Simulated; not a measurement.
# The cost of calculations on CHFLiSi

CHFLiSi (SMILES [F][Li]1[CH][Si]1) has 5 atoms, and is taken here as neutral and with spin multiplicity 2. A run at the r²SCAN-D4/def2-SVP level (60 basis functions) took 6.6 s, on 1 thread of an Arm Neoverse V1.

Neighbour distances include: Si–C 1.75 Å, Li–Si 2.60 Å, Li–F 1.57 Å, Li–C 2.22 Å. Single points, run with an electronic-structure code. Settings: unrestricted. Hardware for each run: 1 thread of an Arm Neoverse V1.

| Method | Basis | Energy (hartree) | Wall time | Notes |
| --- | --- | --- | --- | --- |
| r²SCAN-D4 | def2-SVP (60 functions) | −435.16840 | 6.6 s | no search from other starts |
| HF | STO-3G (25 functions) | −428.84444 | 0.89 s |  |

No ratio is drawn from the two times, since the runs differ in settings. ⟨S²⟩ of the unrestricted determinant reaches 1.07, against 0.75 for a pure spin state.

The r²SCAN-D4/def2-SVP run was launched with `dft run input.yaml --threads 1 --pin off --max-ram 2610MiB --events-out events.jsonl --progress --plain --runs-dir runs`.

Times are wall-clock times, each measured once on a host shared with other jobs, which makes it rough. The times of the program are those of a development build of December 2026. Unless noted, its times include a search for a lower state from other starts. The results hold for the settings shown, and need not be converged.
